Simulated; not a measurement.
# Timings for KGeHS2: HF and r²SCAN

KGeHS2 has 5 atoms, and is taken here as neutral and with spin multiplicity 1. A run at the r²SCAN-D4/def2-SVP level (97 basis functions) took 2.7 s, on 2 threads of an Arm Neoverse V1. Every run below took under ten seconds.

Neighbour distances include: K–Ge 3.33 Å, Ge–S 2.26 Å, K–S 3.05 Å, S–S 2.10 Å. Single points, run with an electronic-structure code. Each run used 2 threads of an Arm Neoverse V1.
- r²SCAN-D4 (def2-SVP, 97 functions; no search from other starts): 2.7 s; energy −3473.28601 hartree
- HF (STO-3G, 50 functions): 0.28 s; energy −3431.75728 hartree

No cost ratio is given, since the runs differ in settings.

The r²SCAN-D4/def2-SVP run was launched with `dft run input.yaml --threads 2 --pin off --max-ram 4350MiB --events-out events.jsonl --progress --plain --runs-dir runs`.

Times are wall-clock times, each measured once on a host shared with other jobs, which makes it rough. The program was a development build of December 2026, and later builds may differ in speed. Unless noted, its times include a search for a lower state from other starts. Results belong to these settings; their convergence is not shown here.
